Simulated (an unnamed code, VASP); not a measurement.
# Ga6P6 at 2 levels of theory: results, times and hardware

The system is a slab of composition Ga6P6. A relaxation of the atoms at the r²SCAN level (12 atoms, 8×4×1 k mesh) finished in 3.9 min in the unnamed code, on 4 threads of an Arm Neoverse V1.

Starting cell: 12 atoms, edges of 3.842, 6.339 and 21.763 Å, angles of 90°. Relaxation of the atoms, run with the unnamed code. Settings: plane waves to 500 eV with PAW (an earlier set); an 8×4×1 k mesh; no spin polarisation. r²SCAN took 3.9 min on 4 threads of an Arm Neoverse V1. Result: gap 1.72 eV.

Another structure of this composition, at the start: 12 atoms, edges of 3.845, 5.437 and 30.338 Å, angles of 90°. Relaxation of the atoms, computed with VASP 6.6.1. Settings: plane waves to 520 eV with PAW (Ga_d, P); a 9×6×1 k mesh; no spin polarisation; PBEsol with 4 MPI ranks on an Intel Xeon 6975P-C (Granite Rapids). Result: gap 1.00 eV.

A busy host probably lengthened the run of PBEsol.

The r²SCAN run was launched with `dft run input.yaml --threads 4 --pin off --max-ram 10240MiB --backend cpu --events-out ev --progress --plain --runs-dir out`.

Times are wall-clock times, each measured once on a host shared with other jobs, which makes it rough. The unnamed code was a development build of December 2026, and later builds may differ in speed. Gaps lie between the cell's highest filled and lowest empty level on the k mesh. Results belong to these settings; their convergence is not shown here.
